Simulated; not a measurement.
Timings for BH4SCl: PBE and B3LYP

BH4SCl has 7 atoms, and is taken here as neutral and with spin multiplicity 1. A geometry optimisation at the B3LYP/def2-SVP level (70 basis functions) took 49 s, on 1 thread of an Arm Neoverse N1.

Neighbour distances at the start: B–S 1.86 Å, Cl–H 1.34 Å, S–H 1.36 Å, B–H 1.20 Å. No bond of normal length joins BH3S and HCl, which come within 2.60 Å. Geometry optimisation, computed with an electronic-structure code. Settings: def2-SVP (70 functions). B3LYP took 49 s on 1 thread of an Arm Neoverse N1. Result: energy −885.40637 hartree, dipole 1.90 D.

Neighbour distances at the start: B–S 1.86 Å, Cl–H 1.34 Å, S–H 1.37 Å, B–H 1.21 Å. No bond of normal length joins BH3S and HCl, which come within 2.60 Å. Geometry optimisation, run with an electronic-structure code. Settings: def2-SVP (70 functions). PBE-D4 took 18 s on 1 thread of an Arm Neoverse V1. Result: energy −884.95441 hartree, dipole 1.93 D.

The B3LYP run was launched with:
    dft run input.yaml --threads 1 --pin off --max-ram 2048MiB --backend cpu --events-out ev --progress --plain --runs-dir out

Each time is the wall time of a single run on a shared host, where other jobs can slow it. The program was a development build of December 2026, and later builds may differ in speed. Unless noted, its times include a search for a lower state from other starts. The results hold for the settings shown, and need not be converged.
